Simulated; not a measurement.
# Timings for Mg2Ti: PBE, r²SCAN and more

The system is a crystal of composition Mg2Ti. A run at the r²SCAN level (6 atoms, 12×12×4 k mesh) took 22 s, on 1 thread of an Arm Neoverse V2.

Cell: 6 atoms, space group P6_3/mmc, edges of 3.024, 3.024 and 15.370 Å, angles of 90°, 90° and 120°, 20.29 Å³ per atom. Single points with forces and stress, computed with an electronic-structure code. Settings: no spin polarisation.
- PBE (plane waves to 420 eV with PAW; 12×12×4 mesh): 10 s on 1 thread of an Arm Neoverse V2; no gap, pressure −0.1 GPa, largest force 0.019 eV/Å
- RPBE (plane waves to 420 eV with PAW; 10×10×2 mesh): 5.4 s on 1 thread of an Intel Xeon at 2.3 GHz; no gap, pressure 1.8 GPa, largest force 0.048 eV/Å
- r²SCAN (plane waves to 500 eV with PAW; 12×12×4 mesh): 22 s on 1 thread of an Arm Neoverse V2; no gap, pressure −0.6 GPa, largest force 0.027 eV/Å

No ratio to PBE is drawn for r²SCAN, since the runs differ in settings.

The r²SCAN run was launched with `dft run input.yaml --threads 1 --pin off --max-ram 2560MiB --backend cpu --events-out ev --progress --plain --runs-dir out`.

Times are wall-clock times, each measured once on a host shared with other jobs, which makes it rough. The program was a development build of December 2026, and later builds may differ in speed. The results hold for the settings shown, and need not be converged.
